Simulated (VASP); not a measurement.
# SnO3: results and run times by method

The system is a crystal of composition SnO3. A relaxation of cell and atoms at the r²SCAN level (4 atoms, 7×7×7 k mesh) took 5.1 min in VASP, with 1 MPI rank on an Intel Xeon. Every run below took under ten minutes.

Starting cell: 4 atoms, space group Fm-3m, edges of 4.045 Å, angles of 60°, 11.70 Å³ per atom. Relaxations of cell and atoms, computed with VASP 6.6.1. Settings: a 7×7×7 k mesh; no spin polarisation.

| Method | Basis | Relaxed volume (Å³/atom) | Gap (eV) | Wall time | Hardware |
| --- | --- | --- | --- | --- | --- |
| PBE | PAW (O, Sn_d), 600 eV | 9.80 | none | 62 s | 1 MPI rank, Intel Xeon Platinum 8259CL (Cascade Lake) |
| r²SCAN | PAW (O, Sn_d), 660 eV | 9.40 | none | 5.1 min | 1 MPI rank, Intel Xeon |

No ratio is drawn from the two times, since the runs differ in hardware and settings. The time of r²SCAN includes a first relaxation with PBE, which took 55 s.

Each step of the r²SCAN run was launched with `mpirun -np 1 vasp_std > vasp.out`.

Each time is the wall time of a single run on a host shared with other jobs, which makes it rough. Results belong to these settings; their convergence is not shown here.
